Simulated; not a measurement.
# CaPbSe2 at 2 levels of theory: results, times and hardware

The system is a crystal of composition CaPbSe2. A run at the HSE06 level (4 atoms, 6×6×4 k mesh) finished in 23 min, on 1 thread of an Arm Neoverse V2.

Cell: 4 atoms, space group P-3m1, edges of 4.253, 4.253 and 7.347 Å, angles of 90°, 90° and 120°, 28.78 Å³ per atom. Single points with forces and stress, run with an electronic-structure code. Settings: plane waves to 420 eV with PAW; a 6×6×4 k mesh; no spin polarisation. Hardware for each run: 1 thread of an Arm Neoverse V2.
- PBE: 4.9 s; gap 1.25 eV, pressure 0.0 GPa, largest force 0.002 eV/Å
- HSE06 (also bands on a path, DOS, populations and fields on a grid): 23 min; gap 1.85 eV, pressure −0.8 GPa, largest force 0.083 eV/Å

No cost ratio is given, since the runs differ in settings. The gap is 0.60 eV wider with HSE06 than with PBE.

The HSE06 run was launched with `dft run input.yaml --threads 1 --pin off --max-ram 3072MiB --backend cpu --events-out ev --progress --plain --runs-dir out`.

Times are wall-clock times, each measured once on a shared host, where other jobs can slow it. The program was a development build of December 2026, and later builds may differ in speed. Gaps are read on the k mesh, which can miss the band edges. Results belong to these settings; their convergence is not shown here.
